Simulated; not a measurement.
# C3H2F4: results and run times by method

C3H2F4 has 9 atoms, and is taken here with a charge of −1 and with spin multiplicity 2. A run at the CCSD(T)/def2-SVP level (108 basis functions) needed 2.9 min, on 1 thread of an Arm Neoverse V1.

Neighbour distances: C–F 1.37 to 1.41 Å, C–C 1.42 to 1.43 Å, C–H 1.10 Å. Single points, computed with an electronic-structure code. Settings: def2-SVP (108 functions); unrestricted. Each one ran with 1 thread of an Arm Neoverse V1.

| Method | Energy (hartree) | Correlation energy (hartree) | Wall time | Notes |
| --- | --- | --- | --- | --- |
| PBE | −513.93167 | – | 5.4 s |  |
| SVWN5 | −510.88850 | – | 2.6 s |  |
| r²SCAN | −514.21713 | – | 12 s |  |
| HF | −512.04416 | – | 2.1 s |  |
| B3LYP | −514.44514 | – | 6.6 s |  |
| PBE0-D4 | −513.94425 | – | 6.6 s |  |
| ωB97M-V | −514.30178 | – | 30 s |  |
| B2PLYP | −514.02131 | – | 9.3 s | 7 frozen orbitals |
| MP2 | −513.16387 | −1.11971 | 3.0 s | 7 frozen orbitals |
| CCSD(T) | −513.22086 | −1.17670 | 2.9 min | 7 frozen orbitals |

No ratio to PBE is drawn for the higher levels, because of different settings or searches for a lower state. MP2 gives 95 % of the correlation energy of CCSD(T).

The CCSD(T) run was launched with `dft run molecule.yaml --threads 1 --pin off --max-ram 3480MiB --events-out events.jsonl --progress --plain --runs-dir runs`.

Times are wall-clock times, each measured once on a host shared with other jobs, which makes it rough. The program was a development build of December 2026, and later builds may differ in speed. Unless noted, its times include a search for a lower state from other starts. Results belong to these settings; their convergence is not shown here.
